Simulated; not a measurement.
# What PBE and CCSD(T) cost for CH10GeN2Si

CH10GeN2Si (SMILES N[SiH2][CH2][GeH2][NH2]) has 15 atoms, and is taken here as neutral and with spin multiplicity 1. A run at the CCSD(T)/def2-TZVPP level (323 basis functions) needed 8.0 s, on one NVIDIA H100 GPU and 2 threads of an AMD EPYC 7R13 (Zen 3). Every run below took under ten seconds.

Neighbour distances include: Ge–N 1.84 Å, Ge–C 1.95 Å, Si–N 1.73 Å, Si–C 1.86 Å. Single points, computed with an electronic-structure code. Each one ran with one NVIDIA H100 GPU and 2 threads of an AMD EPYC 7R13 (Zen 3).

| Method | Basis | Energy (hartree) | Correlation energy (hartree) | HOMO–LUMO gap (eV) | Dipole (D) | Wall time | Notes |
| --- | --- | --- | --- | --- | --- | --- | --- |
| PBE-D4 | def2-TZVPP (323 functions) | −2519.58944 | – | 5.28 | 1.24 | 7.0 s | also forces |
| r²SCAN-D4 | def2-TZVPP (323 functions) | −2520.12817 | – | 6.12 | 1.23 | 6.0 s | also forces |
| B3LYP-D4 | def2-TZVPP (323 functions) | −2520.34503 | – | 7.00 | 1.19 | 7.0 s | also forces |
| PBE0-D4 | def2-TZVPP (323 functions) | −2519.69321 | – | 7.53 | – | 5.5 s |  |
| ωB97X-V | def2-TZVPP (323 functions) | −2519.96975 | – | 11.86 | – | 5.5 s |  |
| B2PLYP | def2-TZVPP (323 functions) | −2519.62926 | – | – | – | 5.5 s | 17 frozen orbitals |
| MP2 | def2-QZVPP (630 functions) | −2518.39253 | −1.31685 | – | – | 8.0 s | 17 frozen orbitals |
| CCSD(T) | def2-TZVPP (323 functions) | −2518.10696 | −1.08986 | – | – | 8.0 s | 17 frozen orbitals |

No ratio to PBE-D4/def2-TZVPP is drawn for the higher levels, because of different settings or a GPU on a shared host.

The CCSD(T)/def2-TZVPP run was launched with `dft run in.yaml --threads 2 --pin off --events-out ev --progress --plain --max-ram 32768MiB --backend cuda --devices 0, --max-vram 18GiB`.

Each time is the wall time of a single run on a host shared with other jobs, which makes it rough. Other jobs may have used the GPU too. The program was a development build of December 2026, and later builds may differ in speed. Unless noted, its times include a search for a lower state from other starts. Results belong to these settings; their convergence is not shown here.
